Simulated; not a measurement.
# How long does CCSD(T) take for C2H5ClFSi?

C2H5ClFSi (SMILES CC[Si](F)Cl) has 10 atoms, and is taken here as neutral and with spin multiplicity 2. A run at the CCSD(T)/def2-SVP level (103 basis functions) took 90 s, on 2 threads of an AMD EPYC (Zen 3).

Neighbour distances include: Si–Cl 2.07 Å, Si–F 1.63 Å, Si–C 1.88 Å, C–C 1.52 Å. Single points, computed with an electronic-structure code. Settings: unrestricted. Each run used 2 threads of an AMD EPYC (Zen 3).
- PBE0 (def2-TZVPD, 248 functions; also forces): 49 s; energy −928.47222 hartree, dipole 2.40 D
- MP2 (def2-TZVPP, 247 functions; 13 frozen orbitals): 29 s; energy −927.59444 hartree, correlation energy −0.88517 hartree
- CCSD(T) (def2-SVP, 103 functions; 13 frozen orbitals): 90 s; energy −926.97293 hartree, correlation energy −0.74685 hartree

No ratio to PBE0/def2-TZVPD is drawn for MP2/def2-TZVPP or CCSD(T)/def2-SVP, since the runs differ in settings.

Another geometry was used too. Neighbour distances include: Si–Cl 2.03 Å, Si–F 1.63 Å, Si–C 1.91 Å, C–C 1.53 Å. Single point, run with an electronic-structure code. Settings: def2-SVP (103 functions); unrestricted; no search from other starts. r²SCAN-D4 took 9.3 s on 2 threads of an AMD EPYC (Zen 3). Result: energy −928.31119 hartree.

The CCSD(T)/def2-SVP run was launched with `dft run input.yaml --threads 2 --pin off --max-ram 4350MiB --events-out events.jsonl --progress --plain --runs-dir runs`.

Times are wall-clock times, each measured once on a shared host, where other jobs can slow it. The times of the program are those of a development build of December 2026. Unless noted, its times include a search for a lower state from other starts. The results hold for the settings shown, and need not be converged.
